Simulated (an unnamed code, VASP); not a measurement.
How long does G₀W₀@PBE take for PbGeTe2?

The system is a crystal of composition PbGeTe2. A run at the G₀W₀@PBE level (4 atoms, 4×4×2 k mesh) needed 44 s in the unnamed code, on one NVIDIA H100 GPU and 2 threads of an AMD EPYC 7R13 (Zen 3).

Cell: 4 atoms, space group Cm, edges of 4.561, 4.561 and 7.658 Å, angles of 106.2°, 106.2° and 57.4°, 31.82 Å³ per atom. Single points, run with the unnamed code. Settings: no spin polarisation.

Method    Basis        k mesh  Gap (eV)  Pressure (GPa)  Largest force (eV/Å)  Wall time  Hardware                                            Notes
PBE       PAW, 420 eV  6×6×4   0.80      0.7             0.171                 17 s       2 threads, AMD EPYC 7R13 (Zen 3)                    also forces, stress, bands on a path and fields on a grid
r²SCAN    PAW, 500 eV  6×6×4   1.01      0.0             0.003                 17 s       2 threads, AMD EPYC 7R13 (Zen 3)                    also forces, stress, bands on a path and fields on a grid
HSE06     PAW, 420 eV  4×4×4   1.14      −0.5            0.060                 84 s       1 × NVIDIA H100 + 2 threads, AMD EPYC 7R13 (Zen 3)  also forces, stress and bands on a path
PBE0      PAW, 420 eV  4×4×4   1.70      −0.4            0.081                 2.1 min    1 × NVIDIA H100 + 2 threads, AMD EPYC 7R13 (Zen 3)  also forces, stress, bands on a path and fields on a grid
G₀W₀@PBE  PAW, 420 eV  4×4×2   1.06      –               –                     44 s       1 × NVIDIA H100 + 2 threads, AMD EPYC 7R13 (Zen 3)  379 empty bands; screening to 120 eV; contour deformation

No ratio to PBE is drawn for the higher levels, since the runs differ in hardware or settings. The 1.06 eV of G₀W₀@PBE is a quasiparticle gap; its starting point has 0.85 eV.

Starting cell: 4 atoms, space group Cm, edges of 4.517, 4.517 and 7.731 Å, angles of 106.3°, 106.3° and 58.5°, 31.86 Å³ per atom. Relaxation of cell and atoms, computed with VASP 6.6.1. Settings: plane waves to 550 eV with PAW (Ge_d, Pb_d, Te); a 6×6×4 k mesh; no spin polarisation. Result: relaxed volume 31.75 Å³/atom, gap 1.01 eV.

r²SCAN includes a first relaxation with PBE.

Each step of the r²SCAN (VASP) run was launched with:
    mpirun -np 1 vasp_std > vasp.out

Times are wall-clock times, each measured once on a shared host, where other jobs can slow it. Other jobs may have used the GPU too. The times of the unnamed code are those of a development build of December 2026. Gaps are read on the k mesh, which can miss the band edges. Results belong to these settings; their convergence is not shown here.
